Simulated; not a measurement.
# The cost of calculations on C4H8O2Si

C4H8O2Si (SMILES O=CC[SiH2]CC=O) has 15 atoms, and is taken here as neutral and with spin multiplicity 1. A run at the CCSD(T)/def2-SVP level (142 basis functions) finished in 96 s, on 2 threads of an AMD EPYC (Zen 3). Every run below took under five minutes.

Neighbour distances include: Si–C 1.90 to 1.91 Å, C–O 1.21 Å, C–C 1.50 Å, Si–H 1.49 Å. Single points, run with an electronic-structure code. Hardware for each run: 2 threads of an AMD EPYC (Zen 3).
- MP2 (def2-TZVPP, 340 functions; 11 frozen orbitals): 36 s; energy −596.15288 hartree, correlation energy −1.24020 hartree
- CCSD(T) (def2-SVP, 142 functions; 11 frozen orbitals): 96 s; energy −595.55062 hartree, correlation energy −1.09630 hartree

No ratio is drawn from the two times, since the runs differ in settings.

Another geometry was used too. Neighbour distances include: Si–C 1.91 to 1.92 Å, C–O 1.20 Å, C–C 1.48 to 1.49 Å, Si–H 1.46 to 1.47 Å. Single point, computed with an electronic-structure code. Settings: def2-SVP (142 functions); no search from other starts. r²SCAN-D4 took 5.4 s on 2 threads of an AMD EPYC (Zen 3). Result: energy −596.64593 hartree, HOMO–LUMO gap 3.89 eV.

The CCSD(T)/def2-SVP run was launched with `dft run input.yaml --threads 2 --pin off --max-ram 5220MiB --events-out events.jsonl --progress --plain --runs-dir runs`.

Each time is the wall time of a single run on a shared host, where other jobs can slow it. The program was a development build of December 2026, and later builds may differ in speed. Unless noted, its times include a search for a lower state from other starts. Results belong to these settings; their convergence is not shown here.
